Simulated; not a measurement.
# C3H3GaO: results and run times by method

C3H3GaO has 8 atoms, and is taken here as neutral and with spin multiplicity 1. A run at the CCSD(T)/def2-SVP level (103 basis functions) needed 9.3 s, on 2 threads of an Arm Neoverse V1. Every run below took under ten seconds.

Neighbour distances: Ga–O 1.85 Å, C–O 1.28 Å, C–C 1.22 to 1.46 Å, C–H 1.10 Å. Single points, computed with an electronic-structure code. Each run used 2 threads of an Arm Neoverse V1.

| Method | Basis | Energy (hartree) | Correlation energy (hartree) | HOMO–LUMO gap (eV) | Dipole (D) | Wall time | Notes |
| --- | --- | --- | --- | --- | --- | --- | --- |
| PBE0 | def2-TZVPD (232 functions) | −2115.75981 | – | 4.57 | 2.32 | 9.0 s | also forces |
| MP2 | def2-TZVPP (214 functions) | −2114.40053 | −0.89951 | – | – | 4.2 s | 13 frozen orbitals |
| CCSD(T) | def2-SVP (103 functions) | −2113.84062 | −0.80674 | – | – | 9.3 s | 13 frozen orbitals |

No ratio to PBE0/def2-TZVPD is drawn for MP2/def2-TZVPP or CCSD(T)/def2-SVP, since the runs differ in settings.

Another geometry was used too. Neighbour distances: Ga–O 1.77 Å, C–O 1.29 Å, C–C 1.20 to 1.45 Å, C–H 1.09 Å. Single point, computed with an electronic-structure code. Settings: def2-SVP (103 functions); no search from other starts. r²SCAN-D4 took 2.0 s on 2 threads of an Arm Neoverse V1. Result: energy −2115.65220 hartree.

The CCSD(T)/def2-SVP run was launched with `dft run input.yaml --threads 2 --pin off --max-ram 4350MiB --events-out events.jsonl --progress --plain --runs-dir runs`.

Each time is the wall time of a single run on a host shared with other jobs, which makes it rough. The program was a development build of December 2026, and later builds may differ in speed. Unless noted, its times include a search for a lower state from other starts. Results belong to these settings; their convergence is not shown here.
